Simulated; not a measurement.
# Timings for TiNi8Si6: LDA, r²SCAN and more

The system is a supercell of composition TiNi8Si6. A run at the r²SCAN level (15 atoms, 4×4×4 k mesh) finished in 74 s, on 4 threads of an Intel Xeon Platinum 8259CL (Cascade Lake). Every run below took under five minutes.

Cell: 15 atoms, edges of 6.549, 7.599 and 6.160 Å, angles of 55.7°, 73.4° and 51°, 13.03 Å³ per atom. Single points with forces, computed with an electronic-structure code. Settings: a 4×4×4 k mesh; no spin polarisation. Each run used 4 threads of an Intel Xeon Platinum 8259CL (Cascade Lake).

| Method | Basis | Gap (eV) | Largest force (eV/Å) | Wall time |
| --- | --- | --- | --- | --- |
| LDA | PAW (an earlier set), 420 eV | none | 0.299 | 30 s |
| PBEsol | PAW (an earlier set), 420 eV | none | 0.124 | 25 s |
| r²SCAN | PAW (an earlier set), 500 eV | none | 0.276 | 74 s |

No ratio to LDA is drawn for r²SCAN, since the runs differ in settings.

The r²SCAN run was launched with `dft run input.yaml --threads 4 --pin off --max-ram 9420MiB --backend cpu --events-out ev --progress --plain --runs-dir out`.

Times are wall-clock times, each measured once on a host shared with other jobs, which makes it rough. The times of the program are those of a development build of December 2026. Results belong to these settings; their convergence is not shown here.
